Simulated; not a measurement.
# Ga2H4O2Cl2: results and run times by method

Ga2H4O2Cl2 has 10 atoms, and is taken here as neutral and with spin multiplicity 1. A run at the CCSD(T)/def2-SVP level (148 basis functions) needed 33 s, on 2 threads of a virtual AMD Turin (Zen 5). Every run below took under a minute.

Neighbour distances: Ga–Cl 2.16 to 2.40 Å, Ga–O 1.78 to 1.96 Å, Ga–H 1.55 Å, O–H 0.96 to 0.97 Å. Single points, computed with an electronic-structure code. Hardware for each run: 2 threads of a virtual AMD Turin (Zen 5).
- MP2 (def2-TZVPP, 298 functions; 30 frozen orbitals): 11 s; energy −4919.20206 hartree, correlation energy −1.32579 hartree
- CCSD(T) (def2-SVP, 148 functions; 30 frozen orbitals): 33 s; energy −4917.99802 hartree, correlation energy −1.12359 hartree

No cost ratio is given, since the runs differ in settings.

The CCSD(T)/def2-SVP run was launched with `dft run input.yaml --threads 2 --pin off --max-ram 6090MiB --events-out events.jsonl --progress --plain --runs-dir runs`.

Each time is the wall time of a single run on a host shared with other jobs, which makes it rough. The program was a development build of December 2026, and later builds may differ in speed. Unless noted, its times include a search for a lower state from other starts. Results belong to these settings; their convergence is not shown here.
